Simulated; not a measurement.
What PBE and RPA@PBE cost for C10H18CoO6

C10H18CoO6 has 35 atoms, and is taken here as neutral and with spin multiplicity 4, which need not be its ground state. A run at the RPA@PBE/def2-SVP level (345 basis functions) finished in 9.6 s, on one NVIDIA H100 GPU and 2 threads of an AMD EPYC 7R13 (Zen 3), building on an earlier run.

Neighbour distances include: Co–O 2.01 to 2.21 Å, C–O 1.27 Å, C–C 1.41 to 1.51 Å, O–H 0.97 Å. Single points, run with an electronic-structure code. Settings: unrestricted; no search from other starts. Each run used one NVIDIA H100 GPU and 2 threads of an AMD EPYC 7R13 (Zen 3).

Method     Basis                      Energy (hartree)  Correlation energy (hartree)  Wall time  Notes
PBE-D4     def2-SVP (345 functions)   −2224.17098       –                             16 s       started from an earlier run
r²SCAN-D4  def2-TZVP (649 functions)  −2226.07376       –                             13 s       density fitting; started from an earlier run
HF         6-31G (207 functions)      −2219.38393       –                             6.5 s
B3LYP-D4   6-31G (207 functions)      −2225.83177       –                             15 s
PBE0-D4    def2-SVP (345 functions)   −2224.22817       –                             15 s       started from an earlier run
MP2        def2-SVP (345 functions)   −2221.87923       −2.77818                      11 s       21 frozen orbitals; started from an earlier run
RPA@PBE    def2-SVP (345 functions)   −2223.24246       −4.41366                      9.6 s      21 frozen orbitals; started from an earlier run

No ratio to PBE-D4/def2-SVP is drawn for the higher levels, because of different settings or a start from an earlier run.

The RPA@PBE/def2-SVP run was launched with:
    dft run in.yaml --threads 2 --pin off --events-out ev --progress --plain --max-ram 22528MiB --backend cuda --devices 0, --max-vram 18GiB

Times are wall-clock times, each measured once on a shared host, where other jobs can slow it. Other jobs may have used the GPU too. The program was a development build of December 2026, and later builds may differ in speed. The results hold for the settings shown, and need not be converged.
